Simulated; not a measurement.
# Si30H34 at 3 levels of theory: results, times and hardware

Si30H34 has 64 atoms, and is taken here as neutral and with spin multiplicity 1. A run at the PBE0-D4/def2-SVP level (710 basis functions) needed 13 s, on one NVIDIA H100 GPU and 4 threads of an AMD EPYC 7R13 (Zen 3), building on an earlier run. Every run below took under a minute.

Neighbour distances: Si–Si 2.35 to 2.37 Å, Si–H 1.51 Å. Single points, computed with an electronic-structure code. Settings: def2-SVP (710 functions); no search from other starts; density fitting; started from an earlier run. Each run used one NVIDIA H100 GPU and 4 threads of an AMD EPYC 7R13 (Zen 3).

| Method | Energy (hartree) | HOMO–LUMO gap (eV) | Dipole (D) | Wall time | Notes |
| --- | --- | --- | --- | --- | --- |
| PBE-D4 | −8698.69957 | 3.46 | – | 6.5 s |  |
| r²SCAN-D4 | −8702.33263 | 3.77 | 0.06 | 11 s | also forces |
| PBE0-D4 | −8699.58092 | 5.01 | 0.08 | 13 s | also forces |

No ratio to PBE-D4 is drawn for r²SCAN-D4 or PBE0-D4, since the runs differ in settings.

The PBE0-D4 run was launched with `dft run in.yaml --threads 4 --pin off --events-out ev --progress --plain --max-ram 46080MiB --backend cuda --devices 0, --max-vram 37GiB`.

Times are wall-clock times, each measured once on a host shared with other jobs, which makes it rough. Other jobs may have used the GPU too. The times of the program are those of a development build of December 2026. The results hold for the settings shown, and need not be converged.
